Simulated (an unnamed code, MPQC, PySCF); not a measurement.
# NaHO at 17 levels of theory: results, times and hardware

NaHO (SMILES [OH][Na]) has 3 atoms, and is taken here as neutral and with spin multiplicity 1. A run at the CCSD(T)/def2-QZVPP level (145 basis functions) took 5.5 s in the unnamed code, on 2 threads of an AMD EPYC 7R13 (Zen 3).

Neighbour distances: Na–O 1.93 Å, O–H 0.95 Å. Single points, computed with the unnamed code. Each run used 2 threads of an AMD EPYC 7R13 (Zen 3).

| Method | Basis | Energy (hartree) | Correlation energy (hartree) | HOMO–LUMO gap (eV) | Dipole (D) | Wall time | Notes |
| --- | --- | --- | --- | --- | --- | --- | --- |
| LDA | def2-TZVPP (77 functions) | −236.76899 | – | 2.15 | – | 0.35 s |  |
| revPBE-D4 | def2-TZVPP (77 functions) | −238.09751 | – | 1.68 | – | 0.45 s |  |
| B97M-V | def2-TZVPP (77 functions) | −238.09465 | – | 2.31 | – | 1.5 s |  |
| r²SCAN-D4 | def2-TZVPP (77 functions) | −238.09411 | – | 2.72 | 6.26 | 0.96 s | also forces |
| HSE06-D4 | def2-TZVPP (77 functions) | −237.96785 | – | 3.17 | – | 0.61 s |  |
| PBE0-D4 | def2-TZVPP (77 functions) | −237.97651 | – | 3.86 | – | 0.55 s |  |
| ωB97X-V | def2-TZVPP (77 functions) | −238.09867 | – | 7.51 | – | 1.7 s |  |
| B2PLYP | def2-TZVPP (77 functions) | −238.04619 | – | – | – | 1.2 s | 2 frozen orbitals |
| RPA@PBE | def2-TZVPP (77 functions) | −237.96174 | −0.64386 | – | – | 0.91 s | 2 frozen orbitals |
| CCSD(T) | def2-TZVPP (77 functions) | −237.78267 | −0.44797 | – | – | 1.1 s | 2 frozen orbitals |
| CCSD(T) | def2-QZVPP (145 functions) | −237.84404 | −0.49789 | – | – | 5.5 s | 2 frozen orbitals |

On like hardware and at like settings, ωB97X-V/def2-TZVPP took about 1.2 times as long as B97M-V/def2-TZVPP, B2PLYP/def2-TZVPP about 0.79 times and CCSD(T)/def2-TZVPP about 0.76 times. A ratio under one can come from fewer iterations or a quieter host. No ratio to B97M-V/def2-TZVPP is drawn for the other higher levels, because of different settings or a very short run.

Another geometry was used too. Neighbour distances: Na–O 1.81 Å, O–H 0.95 Å. Single points with forces, computed with MPQC 2.3.1. Settings: started from an earlier run.

| Method | Basis | Energy (hartree) | Correlation energy (hartree) | HOMO–LUMO gap (eV) | Hardware | Notes |
| --- | --- | --- | --- | --- | --- | --- |
| Xalpha | 6-31++G** (46 functions) | −236.31701 | – | 2.12 | 1 thread, Intel Xeon at 2.5 GHz (Skylake/Cascade Lake) |  |
| HF | def2-SVP (34 functions) | −237.16904 | – | 9.22 | 1 thread, Arm Neoverse V2 |  |
| PBE0 | def2-SVP (34 functions) | −237.80944 | – | 3.88 | 1 thread, Arm Neoverse V2 |  |
| MP2 | 6-31G* (34 functions) | −237.46587 | −0.19945 | – | 1 thread, Arm Neoverse V2 | 2 frozen orbitals |

No ratio to Xalpha/6-31++G** is drawn for PBE0/def2-SVP or MP2/6-31G*, since the runs differ in hardware and settings.

Another geometry was used too. Neighbour distances: Na–O 1.96 Å, O–H 0.95 Å. Single points, computed with PySCF 2.14.0 (with in-house routines). Settings: ma-def2-TZVP (77 functions); density fitting. Each run used 1 thread of an Arm Neoverse V1.

| Method | Energy (hartree) | HOMO–LUMO gap (eV) | Dipole (D) |
| --- | --- | --- | --- |
| PBE-D3(BJ) | −237.96825 | 1.96 | 6.55 |
| r²SCAN-D3(BJ) | −238.09601 | 2.89 | 6.70 |
| HF | −237.33548 | 8.89 | 6.87 |
| B3LYP-D3(BJ) | −238.18150 | 3.45 | 6.64 |

No ratio to PBE-D3(BJ) is drawn for r²SCAN-D3(BJ) or B3LYP-D3(BJ), because of different settings or a very short run.

The CCSD(T)/def2-QZVPP run was launched with `dft run in.yaml --threads 2 --pin off --events-out ev --progress --plain --max-ram 32768MiB --backend cpu`.

Times are wall-clock times, each measured once on a shared host, where other jobs can slow it. The unnamed code was a development build of December 2026, and later builds may differ in speed. Unless noted, its times include a search for a lower state from other starts. Results belong to these settings; their convergence is not shown here.
